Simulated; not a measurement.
# The cost of calculations on TaZn31Se32

The system is a supercell of composition TaZn31Se32 with a charge of +2 per cell. A run at the HSE06 level (64 atoms, 1×1×1 shifted k mesh) needed 90 s, on one NVIDIA GB200 GPU and 8 threads of an Arm Neoverse V2.

Cell: 64 atoms, edges of 11.267 Å, angles of 90°, 22.35 Å³ per atom. Single point with forces, populations and analysis of states, run with an electronic-structure code. Settings: plane waves to 420 eV with PAW; a 1×1×1 shifted k mesh; spin-polarised; symmetry off. HSE06 took 90 s on one NVIDIA GB200 GPU and 8 threads of an Arm Neoverse V2. Result: largest force 0.078 eV/Å.

At one k point in this cell, the results of HSE06 may be off.

Starting cell: 64 atoms, edges of 11.267 Å, angles of 90°, 22.35 Å³ per atom. Its atoms' positions may differ from those above. Relaxation of the atoms, computed with an electronic-structure code. Further output: populations. Settings: plane waves to 420 eV with PAW; a 1×1×1 shifted k mesh; spin-polarised; symmetry off. PBEsol took 13 s on one NVIDIA GB200 GPU and 8 threads of an Arm Neoverse V2. Result: gap 0.04 eV, net moment 1.00 μB.

The HSE06 run was launched with `dft run in.yaml --threads 8 --pin off --max-ram 118750MiB --runs-dir r --events-out ev --progress --plain --backend cuda --devices 0, --max-vram 170GiB`.

Each time is the wall time of a single run on a host shared with other jobs, which makes it rough. Other jobs may have used the GPU too. The program was a development build of December 2026, and later builds may differ in speed. With spin, its times can include a search for a lower state. Gaps lie between the cell's highest filled and lowest empty level on the k mesh. Results belong to these settings; their convergence is not shown here.
